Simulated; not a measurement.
# LiAlSiH4S: results and run times by method

LiAlSiH4S has 8 atoms, and is taken here as neutral and with spin multiplicity 1. A run at the CCSD(T)/def2-TZVPP level (201 basis functions) took 43 s, on 2 threads of an Arm Neoverse V2. Every run below took under a minute.

Neighbour distances include: Si–S 2.26 Å, Al–Si 2.55 Å, Li–S 2.40 Å, Li–Al 2.61 Å. Single points, computed with an electronic-structure code. Settings: def2-TZVPP (201 functions). Hardware for each run: 2 threads of an Arm Neoverse V2.

| Method | Energy (hartree) | Correlation energy (hartree) | HOMO–LUMO gap (eV) | Wall time | Notes |
| --- | --- | --- | --- | --- | --- |
| PBE-D4 | −939.60348 | – | – | 2.6 s |  |
| r²SCAN-D4 | −939.99341 | – | – | 5.5 s |  |
| B3LYP-D4 | −940.16517 | – | – | 3.5 s |  |
| PBE0-D4 | −939.69245 | – | 3.14 | 3.6 s |  |
| ωB97M-V | −940.00132 | – | – | 12 s |  |
| CCSD(T) | −938.70373 | −0.50309 | – | 43 s | 15 frozen orbitals |

On like hardware and at like settings, r²SCAN-D4 took about 2.2 times as long as PBE-D4, ωB97M-V about 4.5 times and CCSD(T) about 17 times.

The CCSD(T) run was launched with `dft run in.yaml --threads 2 --pin off --events-out ev --progress --plain --max-ram 4352MiB`.

Times are wall-clock times, each measured once on a host shared with other jobs, which makes it rough. The times of the program are those of a development build of December 2026. Unless noted, its times include a search for a lower state from other starts. The results hold for the settings shown, and need not be converged.
